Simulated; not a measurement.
# Ge21H28: results and run times by method

Ge21H28 has 49 atoms, and is taken here as neutral and with spin multiplicity 1. A run at the PBE0-D4/def2-TZVP level (1176 basis functions) needed 22 s, on one NVIDIA H100 GPU and 11 threads of an AMD EPYC 7R13 (Zen 3), building on an earlier run.

Neighbour distances: Ge–Ge 2.43 to 2.45 Å, Ge–H 1.54 to 1.55 Å. Single points, run with an electronic-structure code. Settings: no search from other starts; density fitting; started from an earlier run. Hardware for each run: one NVIDIA H100 GPU and 11 threads of an AMD EPYC 7R13 (Zen 3).

| Method | Basis | Energy (hartree) | HOMO–LUMO gap (eV) | Dipole (D) | Wall time | Notes |
| --- | --- | --- | --- | --- | --- | --- |
| PBE-D4 | def2-SVP (812 functions) | −43622.39392 | 3.77 | – | 8.5 s |  |
| r²SCAN-D4 | def2-TZVP (1176 functions) | −43634.31127 | 4.07 | – | 11 s |  |
| PBE0-D4 | def2-SVP (812 functions) | −43623.58383 | 5.35 | – | 13 s |  |
| PBE0-D4 | def2-TZVP (1176 functions) | −43629.06570 | 5.27 | 0.09 | 22 s | also forces |

No ratio to PBE-D4/def2-SVP is drawn for r²SCAN-D4/def2-TZVP, PBE0-D4/def2-SVP or PBE0-D4/def2-TZVP, because of different settings or a start from an earlier run.

The PBE0-D4/def2-TZVP run was launched with `dft run in.yaml --threads 11 --pin off --events-out ev --progress --plain --max-ram 174080MiB --backend cuda --devices 0, --max-vram 75GiB`.

Each time is the wall time of a single run on a host shared with other jobs, which makes it rough. The times of the program are those of a development build of December 2026. Results belong to these settings; their convergence is not shown here.
